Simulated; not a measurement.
# Si3NH6 at 2 levels of theory: results, times and hardware

Si3NH6 has 10 atoms, and is taken here with a charge of +1 and with spin multiplicity 1. A run at the r²SCAN-D4/def2-SVP level (98 basis functions) took 1.7 s, on 1 thread of an Intel Xeon 6975P-C (Granite Rapids). Every run below took under ten seconds.

Neighbour distances: Si–Si 2.76 Å, Si–N 1.66 to 1.84 Å, Si–H 1.45 to 1.49 Å. Single points, computed with an electronic-structure code. Hardware for each run: 1 thread of an Intel Xeon 6975P-C (Granite Rapids).
- r²SCAN-D4 (def2-SVP, 98 functions; no search from other starts): 1.7 s; energy −926.09710 hartree, HOMO–LUMO gap 1.71 eV
- HF (STO-3G, 38 functions): 0.18 s; energy −913.86558 hartree

No ratio is drawn from the two times, since the runs differ in settings.

The r²SCAN-D4/def2-SVP run was launched with `dft run input.yaml --threads 1 --pin off --max-ram 2610MiB --events-out events.jsonl --progress --plain --runs-dir runs`.

Each time is the wall time of a single run on a host shared with other jobs, which makes it rough. The program was a development build of December 2026, and later builds may differ in speed. Unless noted, its times include a search for a lower state from other starts. The results hold for the settings shown, and need not be converged.
